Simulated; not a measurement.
# What r²SCAN and CCSD(T) cost for C2H3Cl3Si

C2H3Cl3Si (SMILES ClC=C[SiH](Cl)Cl) has 9 atoms, and is taken here as neutral and with spin multiplicity 1. A run at the CCSD(T)/def2-SVP level (115 basis functions) needed 14 s, on 2 threads of an Arm Neoverse V1. Every run below took under a minute.

Neighbour distances include: Si–Cl 2.06 Å, C–Cl 1.73 Å, Si–C 1.85 Å, C–C 1.34 Å. Single points, computed with an electronic-structure code. Each run used 2 threads of an Arm Neoverse V1.
- MP2 (def2-TZVPP, 272 functions; 22 frozen orbitals): 11 s; energy −1746.08352 hartree, correlation energy −0.99921 hartree
- CCSD(T) (def2-SVP, 115 functions; 22 frozen orbitals): 14 s; energy −1745.25109 hartree, correlation energy −0.83486 hartree

No ratio is drawn from the two times, since the runs differ in settings.

Another geometry was used too. Neighbour distances include: Si–Cl 2.01 Å, C–Cl 1.71 Å, Si–C 1.89 Å, C–C 1.33 Å. Single point, run with an electronic-structure code. Settings: def2-SVP (115 functions); no search from other starts. r²SCAN-D4 took 2.8 s on 2 threads of an Arm Neoverse V1. Result: energy −1747.45409 hartree, HOMO–LUMO gap 4.99 eV.

The CCSD(T)/def2-SVP run was launched with `dft run input.yaml --threads 2 --pin off --max-ram 5220MiB --events-out events.jsonl --progress --plain --runs-dir runs`.

Times are wall-clock times, each measured once on a host shared with other jobs, which makes it rough. The program was a development build of December 2026, and later builds may differ in speed. Unless noted, its times include a search for a lower state from other starts. The results hold for the settings shown, and need not be converged.
